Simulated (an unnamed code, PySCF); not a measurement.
# How long does PBE0 take for C6H6F?

C6H6F has 13 atoms, and is taken here with a charge of +1 and with spin multiplicity 3, which need not be its ground state. A run at the PBE0-D3(BJ)/ma-def2-SVP level (156 basis functions) finished in 13 s in PySCF, on 1 thread of an Arm Neoverse V1.

Neighbour distances: C–F 1.34 Å, C–C 1.37 to 1.50 Å, C–H 1.09 to 1.11 Å. Single points, computed with PySCF 2.14.0 (with in-house routines). Settings: ma-def2-SVP (156 functions); unrestricted; density fitting. Each run used 1 thread of an Arm Neoverse V1.
- BP86-D3(BJ): 18 s; energy −331.46133 hartree
- PBE0-D3(BJ): 13 s; energy −331.08680 hartree

With matching settings and hardware, PBE0-D3(BJ) took about 0.71 times as long as BP86-D3(BJ). A ratio under one can come from fewer iterations or a quieter host.

Another geometry was used too. Neighbour distances: C–F 1.30 Å, C–C 1.36 to 1.46 Å, C–H 1.08 to 1.10 Å. Single point, computed with the unnamed code. Settings: def2-SVP (128 functions); unrestricted; no search from other starts. r²SCAN-D4 result: energy −331.25908 hartree.

The r²SCAN-D4/def2-SVP run was launched with `dft run input.yaml --threads 2 --pin off --max-ram 4350MiB --events-out events.jsonl --progress --plain --runs-dir runs`.

Each time is the wall time of a single run on a shared host, where other jobs can slow it. The unnamed code was a development build of December 2026. Results belong to these settings; their convergence is not shown here.
